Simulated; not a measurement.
# How long does PBE0 take for Sr4S5?

Sr4S5 has 9 atoms, and is taken here as neutral and with spin multiplicity 3, which need not be its ground state. A run at the PBE0-D4/def2-TZVPD level (362 basis functions) took 2.1 min, on 4 threads of an Intel Xeon at 2.5 GHz.

Neighbour distances: Sr–Sr 3.49 to 3.96 Å, Sr–S 2.74 to 2.98 Å. Single points, computed with an electronic-structure code. Settings: def2-TZVPD (362 functions); unrestricted; no search from other starts; core potential. Each one ran with 4 threads of an Intel Xeon at 2.5 GHz.

| Method | Energy (hartree) | Wall time | Notes |
| --- | --- | --- | --- |
| PBE-D4 | −2113.54762 | 2.5 min | started from an earlier run |
| PBE0-D4 | −2113.67253 | 2.1 min |  |
| r²SCAN0-D4 | −2114.21427 | 2.9 min | started from an earlier run |

No ratio to PBE-D4 is drawn for PBE0-D4 or r²SCAN0-D4, because of different settings or a start from an earlier run.

The PBE0-D4 run was launched with `dft run in.yaml --threads 4 --pin off --events-out ev --progress --plain --max-ram 6963MiB`.

Each time is the wall time of a single run on a shared host, where other jobs can slow it. The program was a development build of December 2026, and later builds may differ in speed. The results hold for the settings shown, and need not be converged.
